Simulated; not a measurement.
The cost of calculations on C2H6Ge

C2H6Ge has 9 atoms, and is taken here with a charge of +1 and with spin multiplicity 2. A run at the PBE0-D4/def2-TZVP level (146 basis functions) finished in 4.1 s, on 4 threads of an Intel Xeon at 2.5 GHz, building on an earlier run. Every run below took under ten seconds.

Neighbour distances: Ge–C 1.94 Å, C–C 1.33 Å, Ge–H 1.54 Å, C–H 1.09 Å. Single points, computed with an electronic-structure code. Settings: def2-TZVP (146 functions); unrestricted; no search from other starts; started from an earlier run. Hardware for each run: 4 threads of an Intel Xeon at 2.5 GHz.

Method     Energy (hartree)  Wall time
PBE-D4     −2156.01716       3.2 s
r²SCAN-D4  −2156.38574       6.0 s
PBE0-D4    −2156.08153       4.1 s

No ratio to PBE-D4 is drawn for r²SCAN-D4 or PBE0-D4, because of a start from an earlier run.

The PBE0-D4 run was launched with:
    dft run in.yaml --threads 4 --pin off --events-out ev --progress --plain --max-ram 3916MiB

Each time is the wall time of a single run on a host shared with other jobs, which makes it rough. The times of the program are those of a development build of December 2026. The results hold for the settings shown, and need not be converged.
